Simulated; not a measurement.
What PBE and CCSD(T) cost for C4Si

C4Si has 5 atoms, and is taken here as neutral and with spin multiplicity 3, which need not be its ground state. A run at the CCSD(T)/def2-TZVPP level (166 basis functions) needed 26 s, on 4 threads of an Intel Xeon 6975P-C (Granite Rapids), building on an earlier run. Every run below took under a minute.

Neighbour distances: Si–C 1.76 Å, C–C 1.24 to 1.33 Å. Single points, computed with an electronic-structure code. Settings: unrestricted; no search from other starts. Hardware for each run: 4 threads of an Intel Xeon 6975P-C (Granite Rapids).

Method     Basis                       Energy (hartree)  Correlation energy (hartree)  Wall time  Notes
LDA        def2-TZVP (161 functions)   −439.10951        –                             4.7 s      started from an earlier run
PBE-D4     def2-TZVP (161 functions)   −441.34070        –                             12 s       started from an earlier run
r²SCAN-D4  def2-TZVP (161 functions)   −441.55503        –                             7.5 s      started from an earlier run
HF         STO-3G (29 functions)       −434.87691        –                             0.35 s
PBE0-D4    def2-TZVP (161 functions)   −441.35410        –                             5.5 s      started from an earlier run
MP2        def2-TZVP (161 functions)   −440.75077        −0.53164                      6.5 s      9 frozen orbitals; started from an earlier run
CCSD(T)    def2-TZVPP (166 functions)  −440.86750        −0.64829                      26 s       9 frozen orbitals; started from an earlier run

No ratio to PBE-D4/def2-TZVP is drawn for the higher levels, because of different settings or a start from an earlier run. ⟨S²⟩ of the unrestricted determinant reaches 3.20, against 2.00 for a pure spin state. The T1 diagnostic reaches 0.070, so coupled cluster is less dependable here than usual.

The CCSD(T)/def2-TZVPP run was launched with:
    dft run in.yaml --threads 4 --pin off --events-out ev --progress --plain --max-ram 4787MiB

Each time is the wall time of a single run on a shared host, where other jobs can slow it. The program was a development build of December 2026, and later builds may differ in speed. The results hold for the settings shown, and need not be converged.
